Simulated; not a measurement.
C2H6N2Si3 at 3 levels of theory: results, times and hardware

C2H6N2Si3 (SMILES N#C[SiH](C#N)[SiH2][SiH3]) has 13 atoms, and is taken here as neutral and with spin multiplicity 1. A run at the CCSD(T)/def2-SVP level (140 basis functions) took 24 s, on 2 threads of an Intel Xeon Platinum 8259CL (Cascade Lake). Every run below took under a minute.

Neighbour distances: Si–Si 2.35 Å, Si–C 1.86 Å, C–N 1.17 Å, Si–H 1.50 Å. Single points, computed with an electronic-structure code. Each one ran with 2 threads of an Intel Xeon Platinum 8259CL (Cascade Lake).

Method   Basis                       Energy (hartree)  Correlation energy (hartree)  Wall time  Notes
MP2      def2-TZVPP (334 functions)  −1056.06041       −1.03912                      19 s       19 frozen orbitals
CCSD(T)  def2-SVP (140 functions)    −1055.44395       −0.94924                      24 s       19 frozen orbitals

No cost ratio is given, since the runs differ in settings.

Another geometry was used too. Neighbour distances: Si–Si 2.32 to 2.33 Å, Si–C 1.87 Å, C–N 1.15 Å, Si–H 1.46 to 1.47 Å. Single point, run with an electronic-structure code. Settings: def2-SVP (140 functions); no search from other starts. r²SCAN-D4 took 2.9 s on 2 threads of an Intel Xeon Platinum 8259CL (Cascade Lake). Result: energy −1057.16438 hartree, HOMO–LUMO gap 6.02 eV.

The CCSD(T)/def2-SVP run was launched with:
    dft run input.yaml --threads 2 --pin off --max-ram 5220MiB --events-out events.jsonl --progress --plain --runs-dir runs

Each time is the wall time of a single run on a host shared with other jobs, which makes it rough. The program was a development build of December 2026, and later builds may differ in speed. Unless noted, its times include a search for a lower state from other starts. The results hold for the settings shown, and need not be converged.
